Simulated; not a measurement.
The cost of calculations on C4H4BrClO

C4H4BrClO (SMILES CC(=O)C(Cl)=CBr) has 11 atoms, and is taken here as neutral and with spin multiplicity 1. A run at the CCSD(T)/def2-SVP level (140 basis functions) finished in 38 s, on 4 threads of an Arm Neoverse V1. Every run below took under a minute.

Neighbour distances include: C–Br 1.87 Å, C–Cl 1.76 Å, C–O 1.21 Å, C–C 1.35 to 1.51 Å. Single points, computed with an electronic-structure code. Each run used 4 threads of an Arm Neoverse V1.

Method   Basis                       Energy (hartree)  Correlation energy (hartree)  Wall time  Notes
MP2      def2-TZVPP (301 functions)  −3261.97941       −1.33971                      12 s       19 frozen orbitals
CCSD(T)  def2-SVP (140 functions)    −3261.06106       −1.15872                      38 s       19 frozen orbitals

No cost ratio is given, since the runs differ in settings.

Another geometry was used too. Neighbour distances include: C–Br 1.87 Å, C–Cl 1.73 Å, C–O 1.20 Å, C–C 1.33 to 1.50 Å. Single point, run with an electronic-structure code. Settings: def2-SVP (140 functions); no search from other starts. r²SCAN-D4 took 2.3 s on 4 threads of an Arm Neoverse V1. Result: energy −3263.58667 hartree.

The CCSD(T)/def2-SVP run was launched with:
    dft run input.yaml --threads 4 --pin off --max-ram 7830MiB --events-out events.jsonl --progress --plain --runs-dir runs

Times are wall-clock times, each measured once on a shared host, where other jobs can slow it. The program was a development build of December 2026, and later builds may differ in speed. Unless noted, its times include a search for a lower state from other starts. Results belong to these settings; their convergence is not shown here.
